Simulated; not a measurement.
# What r²SCAN and PBE0 cost for C2H5O2

C2H5O2 (SMILES C[C+](O)O) has 9 atoms, and is taken here with a charge of +1 and with spin multiplicity 3, which need not be its ground state. A run at the PBE0/def2-TZVPD level (199 basis functions) finished in 22 s, on 2 threads of an Arm Neoverse V1. Every run below took under a minute.

Neighbour distances: C–O 1.28 Å, C–C 1.46 Å, O–H 0.98 Å, C–H 1.10 to 1.11 Å. Single point, run with an electronic-structure code. Settings: def2-TZVPD (199 functions); unrestricted. PBE0 took 22 s on 2 threads of an Arm Neoverse V1. Result: energy −228.98697 hartree.

Another geometry was used too. Neighbour distances: C–O 1.27 Å, C–C 1.47 Å, O–H 0.98 Å, C–H 1.09 to 1.10 Å. Single point, run with an electronic-structure code. Settings: def2-SVP (81 functions); unrestricted; no search from other starts. r²SCAN-D4 took 4.2 s on 2 threads of an Arm Neoverse V1. Result: energy −228.85012 hartree.

The PBE0/def2-TZVPD run was launched with `dft run input.yaml --threads 2 --pin off --max-ram 4350MiB --events-out events.jsonl --progress --plain --runs-dir runs`.

Times are wall-clock times, each measured once on a host shared with other jobs, which makes it rough. The times of the program are those of a development build of December 2026. Unless noted, its times include a search for a lower state from other starts. The results hold for the settings shown, and need not be converged.
